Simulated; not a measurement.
Timings for AlBH2ClF: PBE, CCSD(T) and more

AlBH2ClF has 6 atoms, and is taken here as neutral and with spin multiplicity 1. A run at the CCSD(T)/def2-TZVPP level (174 basis functions) finished in 11 s, on 2 threads of an Intel Xeon 6975P-C (Granite Rapids). Every run below took under a minute.

Neighbour distances: Al–Cl 2.09 Å, Al–F 1.65 Å, Al–B 2.11 Å, B–H 1.20 Å. Single points, run with an electronic-structure code. Settings: def2-TZVPP (174 functions). Each run used 2 threads of an Intel Xeon 6975P-C (Granite Rapids).

Method     Energy (hartree)  Correlation energy (hartree)  HOMO–LUMO gap (eV)  Wall time  Notes
PBE-D4     −828.23776        –                             –                   0.90 s
r²SCAN-D4  −828.58820        –                             –                   1.6 s
B3LYP-D4   −828.75744        –                             –                   1.3 s
PBE0-D4    −828.30678        –                             5.57                1.2 s
ωB97M-V    −828.62771        –                             –                   3.5 s
CCSD(T)    −827.56283        −0.66247                      –                   11 s       12 frozen orbitals

At the same numerical settings on the same kind of machine, ωB97M-V took about 2.3 times as long as r²SCAN-D4, and CCSD(T) about 6.8 times.

The CCSD(T) run was launched with:
    dft run in.yaml --threads 2 --pin off --events-out ev --progress --plain --max-ram 4352MiB

Each time is the wall time of a single run on a shared host, where other jobs can slow it. The program was a development build of December 2026, and later builds may differ in speed. Unless noted, its times include a search for a lower state from other starts. The results hold for the settings shown, and need not be converged.
